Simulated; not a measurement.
# The cost of calculations on WO3F

WO3F has 5 atoms, and is taken here with a charge of −2 and with spin multiplicity 2. A run at the PBE0/def2-TZVPD level (203 basis functions) took 21 s, on 4 threads of an Arm Neoverse V2. Every run below took under a minute.

Neighbour distances: W–F 1.92 Å, W–O 1.76 Å. Single points, computed with an electronic-structure code. Settings: def2-TZVPD (203 functions); no search from other starts; core potential. Each run used 4 threads of an Arm Neoverse V2.
- LC-ωPBE (restricted open-shell; also forces): 14 s; energy −392.72368 hartree
- PBE0 (unrestricted): 21 s; energy −392.56664 hartree

No ratio is drawn from the two times, since the runs differ in settings.

The PBE0 run was launched with `dft run in.yaml --threads 4 --pin off --events-out ev --progress --plain --max-ram 3916MiB`.

Times are wall-clock times, each measured once on a host shared with other jobs, which makes it rough. The program was a development build of December 2026, and later builds may differ in speed. Results belong to these settings; their convergence is not shown here.
